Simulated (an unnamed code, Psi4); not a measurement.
AlF4: results and run times by method

AlF4 has 5 atoms, and is taken here as neutral and with spin multiplicity 2. A run at the CCSD(T)/def2-SVP level (74 basis functions) finished in 19 s in the unnamed code, on 1 thread of an Arm Neoverse V2.

Neighbour distances: Al–F 1.65 to 1.78 Å. Single points, run with the unnamed code. Settings: def2-SVP (74 functions); unrestricted. Each one ran with 1 thread of an Arm Neoverse V2.

Method   Energy (hartree)  Correlation energy (hartree)  Wall time  Notes
BLYP     −641.52985        –                             4.5 s
PBE      −641.03931        –                             4.5 s
r²SCAN   −641.36334        –                             11 s
HF       −639.39877        –                             3.6 s
B3LYP    −641.56400        –                             3.3 s
PBE0-D4  −641.05143        –                             3.3 s
ωB97M-V  −641.42974        –                             16 s
B2PLYP   −641.13757        –                             4.8 s      9 frozen orbitals
MP2      −640.18202        −0.78325                      2.5 s      9 frozen orbitals
RPA@PBE  −640.53040        −1.19579                      7.5 s      9 frozen orbitals
CCSD(T)  −640.21938        −0.82061                      19 s       9 frozen orbitals

No ratio to PBE is drawn for the higher levels, because of different settings or searches for a lower state. MP2 gives 95 % of the correlation energy of CCSD(T).

Another geometry was used too. Neighbour distances: Al–F 1.69 Å. Single points, run with Psi4 1.11. Settings: 6-311+G** (118 functions); unrestricted.

Method   Energy (hartree)  Correlation energy (hartree)  Dipole (D)  Notes
PBE      −641.57219        –                             0.00        also forces
r²SCAN   −641.89022        –                             0.00        also forces
HF       −639.84879        –                             2.26
ωB97M-V  −641.93152        –                             0.96
B2PLYP   −641.66757        –                             –           9 frozen orbitals; density fitting for correlation
MP2      −640.77473        −0.92595                      –           9 frozen orbitals
MP3      −640.74495        −0.89616                      –           9 frozen orbitals

No ratio to PBE is drawn for the higher levels, since the runs differ in hardware or settings.

The CCSD(T)/def2-SVP run was launched with:
    dft run job.yaml --threads 1 --pin off --max-ram 3480MiB --events-out events.jsonl --progress --plain --runs-dir runs

Each time is the wall time of a single run on a shared host, where other jobs can slow it. The times of the unnamed code are those of a development build of December 2026. Unless noted, its times include a search for a lower state from other starts. The results hold for the settings shown, and need not be converged.
